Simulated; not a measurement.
# SnSi: results and run times by method

The system is a periodic cell of composition SnSi. A relaxation of cell and atoms at the r²SCAN level (16 atoms, 2×2×2 shifted k mesh) finished in 1.8 min, on 4 threads of an Arm Neoverse V1. Every run below took under five minutes.

Starting cell: 16 atoms, space group P1, edges of 8.492 Å, angles of 60°, 27.06 Å³ per atom. Relaxations of cell and atoms, run with an electronic-structure code. Settings: a 2×2×2 shifted k mesh; no spin polarisation; symmetry off.

| Method | Basis | Relaxed volume (Å³/atom) | Gap (eV) | Wall time | Hardware |
| --- | --- | --- | --- | --- | --- |
| PBE | PAW, 420 eV | 27.88 | 0.27 | 76 s | 4 threads, Arm Neoverse N1 |
| r²SCAN | PAW, 500 eV | 27.10 | 0.13 | 1.8 min | 4 threads, Arm Neoverse V1 |

No cost ratio is given, since the runs differ in hardware and settings.

The r²SCAN run was launched with `dft run input.yaml --threads 4 --pin off --max-ram 9216MiB --backend cpu --events-out ev --progress --plain --runs-dir out`.

Times are wall-clock times, each measured once on a host shared with other jobs, which makes it rough. The program was a development build of December 2026, and later builds may differ in speed. Gaps are read on the k mesh, which can miss the band edges. The results hold for the settings shown, and need not be converged.
